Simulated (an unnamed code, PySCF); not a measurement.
# C5H4O3: results and run times by method

C5H4O3 (SMILES C#CC(=O)OC(C)=O) has 12 atoms, and is taken here as neutral and with spin multiplicity 1. An NMR calculation at the PBE0/pcSseg-1 level (156 basis functions) took 16 s in PySCF, on 1 thread of an AMD EPYC 7B13 (Zen 3).

Neighbour distances: C–O 1.19 to 1.38 Å, C–C 1.20 to 1.50 Å, C–H 1.05 to 1.09 Å. NMR calculations, computed with PySCF 2.14.0 (with in-house routines). Settings: density fitting. Each one ran with 1 thread of an AMD EPYC 7B13 (Zen 3).

| Method | Basis | Mean C shielding (ppm) | Mean H shielding (ppm) | HOMO–LUMO gap (eV) | Wall time | Notes |
| --- | --- | --- | --- | --- | --- | --- |
| KT3 | def2-SVPD (201 functions) | 105.5 | 29.67 | 3.82 | 22 s | continuum solvent, cyclohexane |
| PBE0 | pcSseg-1 (156 functions) | 85.6 | 29.52 | 6.21 | 16 s | also field gradients |
| ωB97X-D | pcSseg-1 (156 functions) | 85.0 | 29.62 | 9.94 | 17 s |  |

No ratio to KT3/def2-SVPD is drawn for PBE0/pcSseg-1 or ωB97X-D/pcSseg-1, since the runs differ in settings.

Neighbour distances: C–O 1.19 to 1.38 Å, C–C 1.20 to 1.50 Å, C–H 1.05 to 1.09 Å. Single point, run with the unnamed code. Settings: def2-SVP (132 functions); no search from other starts. r²SCAN-D4 result: energy −418.00748 hartree, HOMO–LUMO gap 4.03 eV.

The r²SCAN-D4/def2-SVP run was launched with `dft run input.yaml --threads 2 --pin off --max-ram 5220MiB --events-out events.jsonl --progress --plain --runs-dir runs`.

Each time is the wall time of a single run on a shared host, where other jobs can slow it. The unnamed code was a development build of December 2026. The results hold for the settings shown, and need not be converged.
